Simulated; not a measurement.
# EuNi2GeSi: results and run times by method

The system is a crystal of composition EuNi2GeSi. A relaxation of cell and atoms at the r²SCAN level (5 atoms, 10×10×10 k mesh) finished in 4.7 min, on 8 threads of an AMD EPYC 7R43 (Zen 3).

Starting cell: 5 atoms, space group I4mm, edges of 5.767 Å, angles of 138.4°, 138.4° and 60.2°, 16.70 Å³ per atom. Relaxations of cell and atoms, run with an electronic-structure code. Further output: populations. Settings: a 10×10×10 k mesh; spin-polarised.

| Method | Basis | Relaxed volume (Å³/atom) | Gap (eV) | Net moment (μB) | Wall time | Hardware | Notes |
| --- | --- | --- | --- | --- | --- | --- | --- |
| PBE | PAW, 420 eV | 16.48 | none | 6.90 | 1.7 min | 8 threads, Arm Neoverse V1 |  |
| PBEsol | PAW, 420 eV | 15.73 | none | 6.86 | 74 s | 8 threads, AMD EPYC 9B14 (Zen 4) | also fields on a grid |
| r²SCAN | PAW, 500 eV | 16.22 | none | 6.99 | 4.7 min | 8 threads, AMD EPYC 7R43 (Zen 3) | also fields on a grid |

No ratio to PBE is drawn for r²SCAN, since the runs differ in hardware and settings.

The r²SCAN run was launched with `dft run input.yaml --threads 8 --pin off --max-ram 14336MiB --backend cpu --events-out ev --progress --plain --runs-dir out`.

Times are wall-clock times, each measured once on a shared host, where other jobs can slow it. The program was a development build of December 2026, and later builds may differ in speed. Some runs may not have reached the lowest state. The results hold for the settings shown, and need not be converged.
